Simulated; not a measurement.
# How long does PBE0 take for Ge7S6?

Ge7S6 has 13 atoms, and is taken here as neutral and with spin multiplicity 1. A run at the PBE0-D4/def2-SVP level (332 basis functions) needed 76 s, on 4 threads of an Arm Neoverse N1, building on an earlier run. Every run below took under five minutes.

Neighbour distances: Ge–Ge 2.53 to 2.74 Å, Ge–S 2.05 to 2.60 Å. Single points, computed with an electronic-structure code. Settings: def2-SVP (332 functions); no search from other starts; started from an earlier run. Each one ran with 4 threads of an Arm Neoverse N1.
- PBE-D4 (also forces): 26 s; energy −16922.88008 hartree, HOMO–LUMO gap 1.36 eV, dipole 5.20 D
- r²SCAN-D4: 66 s; energy −16925.83767 hartree, HOMO–LUMO gap 1.51 eV
- PBE0-D4: 76 s; energy −16923.39317 hartree, HOMO–LUMO gap 2.69 eV

No ratio to PBE-D4 is drawn for r²SCAN-D4 or PBE0-D4, since the runs differ in settings.

The PBE0-D4 run was launched with `dft run in.yaml --threads 4 --pin off --events-out ev --progress --plain --max-ram 6963MiB`.

Times are wall-clock times, each measured once on a host shared with other jobs, which makes it rough. The times of the program are those of a development build of December 2026. The results hold for the settings shown, and need not be converged.
